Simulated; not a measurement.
# How long does PBE0 take for C14H18FLaO?

C14H18FLaO has 35 atoms, and is taken here with a charge of +1 and with spin multiplicity 2. A run at the PBE0-D4/def2-TZVP level (644 basis functions) finished in 15 s, on one NVIDIA H100 GPU and 2 threads of an AMD EPYC 7R13 (Zen 3).

Neighbour distances include: La–F 2.19 Å, La–O 2.57 Å, La–C 2.83 to 3.51 Å, C–O 1.45 to 1.46 Å. Single points, computed with an electronic-structure code. Settings: def2-TZVP (644 functions); unrestricted; no search from other starts; density fitting; core potential. Each one ran with one NVIDIA H100 GPU and 2 threads of an AMD EPYC 7R13 (Zen 3).

| Method | Energy (hartree) | Wall time | Notes |
| --- | --- | --- | --- |
| PBE-D4 | −750.28786 | 13 s | started from an earlier run |
| BHLYP-D4 | −750.65767 | 12 s | started from an earlier run |
| PBE0-D4 | −750.32224 | 15 s |  |

No ratio to PBE-D4 is drawn for BHLYP-D4 or PBE0-D4, because of different settings or a start from an earlier run.

The PBE0-D4 run was launched with `dft run in.yaml --threads 2 --pin off --events-out ev --progress --plain --max-ram 32768MiB --backend cuda --devices 0, --max-vram 18GiB`.

Times are wall-clock times, each measured once on a shared host, where other jobs can slow it. Other jobs may have used the GPU too. The times of the program are those of a development build of December 2026. Results belong to these settings; their convergence is not shown here.
